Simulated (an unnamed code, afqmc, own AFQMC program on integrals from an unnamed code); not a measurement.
# CH2Ag at 8 levels of theory: results, times and hardware

CH2Ag has 4 atoms, and is taken here as neutral and with spin multiplicity 2.

Neighbour distances: Ag–C 2.03 Å, C–H 1.10 Å. Single points, run with the unnamed code. Settings: unrestricted; core potential.

| Method | Basis | Energy (hartree) | Correlation energy (hartree) | Wall time | Hardware | Notes |
| --- | --- | --- | --- | --- | --- | --- |
| PBE | def2-TZVP (83 functions) | −186.17764 | – | 1.9 s | 1 thread, AMD EPYC 7R13 (Zen 3) |  |
| r²SCAN | def2-TZVP (83 functions) | −186.24598 | – | 4.0 s | 1 thread, AMD EPYC 7R13 (Zen 3) |  |
| B3LYP | def2-TZVP (83 functions) | −186.27667 | – | 1.9 s | 1 thread, AMD EPYC 7R13 (Zen 3) |  |
| PBE0 | def2-TZVP (83 functions) | −186.16096 | – | 1.8 s | 1 thread, AMD EPYC 7R13 (Zen 3) |  |
| ωB97M-V | def2-TZVP (83 functions) | −186.12106 | – | 7.5 s | 1 thread, AMD EPYC 7R13 (Zen 3) |  |
| B2PLYP | def2-TZVP (83 functions) | −185.97873 | – | 3.0 s | 1 thread, AMD EPYC 7R13 (Zen 3) | 5 frozen orbitals |
| CCSD(T) | def2-TZVPP (115 functions) | −185.64305 | −0.56778 | 11 s | 1 × NVIDIA H100 + 1 thread, AMD EPYC 7R13 (Zen 3) | 5 frozen orbitals |
| CCSD(T) | def2-QZVPP (205 functions) | −185.68925 | −0.60997 | 19 s | 1 × NVIDIA H100 + 1 thread, AMD EPYC 7R13 (Zen 3) | 5 frozen orbitals |

No ratio to PBE/def2-TZVP is drawn for the higher levels, because of different hardware or settings or searches for a lower state.

The geometry is the same as above. Single point, computed with afqmc (an in-house AFQMC program). Settings: def2-TZVP (83 functions); unrestricted; 17 correlated electrons; integrals made beforehand. AFQMC/CISD (phaseless, with the CISD trial state; statistical error 0.16 millihartree) result: energy −185.54812 hartree.

Neighbour distances at the start: Ag–C 2.29 Å, C–H 1.09 to 1.13 Å. Geometry optimisation, computed with the unnamed code. Settings: def2-SVP (55 functions); unrestricted; core potential. PBE0 took 23 s on one NVIDIA H100 GPU and 1 thread of an AMD EPYC 7R13 (Zen 3). Result: energy −186.08090 hartree, dipole 2.40 D.

The AFQMC/CISD/def2-TZVP run was launched with `afqmc ham --method phaseless --trial cisd --walkers 3400 --populations 20 --least-time 60 --time-step 0.005 --steps-per-block 50 --equilibration-blocks 40 --max-blocks 4000 --target-error 0.00024 --factor-cut 1e-05 --start spin_pure --seed 296 --release-times 0.24,0.6,1.2,1.8,2.6 --release-step 0.04 --release-every 4 --taylor-order 6`.

Each time is the wall time of a single run on a shared host, where other jobs can slow it. Other jobs may have used the GPU too. The unnamed code was a development build of December 2026, and later builds may differ in speed. Unless noted, its times include a search for a lower state from other starts. Results belong to these settings; their convergence is not shown here.
